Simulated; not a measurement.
# How long does CCSD(T) take for CH2SiTe?

CH2SiTe has 5 atoms, and is taken here as neutral and with spin multiplicity 1. A run at the CCSD(T)/def2-TZVPP level (151 basis functions) finished in 31 s, on 2 threads of an Arm Neoverse V1. Every run below took under a minute.

Neighbour distances include: Si–Te 2.66 Å, C–Te 2.12 Å, Si–C 1.71 Å, Te–H 1.68 Å. Single points, computed with an electronic-structure code. Settings: def2-TZVPP (151 functions); core potential. Each run used 2 threads of an Arm Neoverse V1.

| Method | Energy (hartree) | Correlation energy (hartree) | HOMO–LUMO gap (eV) | Wall time | Notes |
| --- | --- | --- | --- | --- | --- |
| PBE-D4 | −596.58041 | – | – | 1.6 s |  |
| r²SCAN-D4 | −596.83096 | – | – | 4.1 s |  |
| B3LYP-D4 | −596.89467 | – | – | 2.3 s |  |
| PBE0-D4 | −596.62153 | – | 5.45 | 2.4 s |  |
| ωB97M-V | −596.71227 | – | – | 8.5 s |  |
| CCSD(T) | −595.66348 | −0.75816 | – | 31 s | 10 frozen orbitals |

At the same numerical settings on the same kind of machine, r²SCAN-D4 took about 2.5 times as long as PBE-D4, ωB97M-V about 5.3 times and CCSD(T) about 19 times.

The CCSD(T) run was launched with `dft run in.yaml --threads 2 --pin off --events-out ev --progress --plain --max-ram 4352MiB`.

Times are wall-clock times, each measured once on a shared host, where other jobs can slow it. The times of the program are those of a development build of December 2026. Unless noted, its times include a search for a lower state from other starts. Results belong to these settings; their convergence is not shown here.
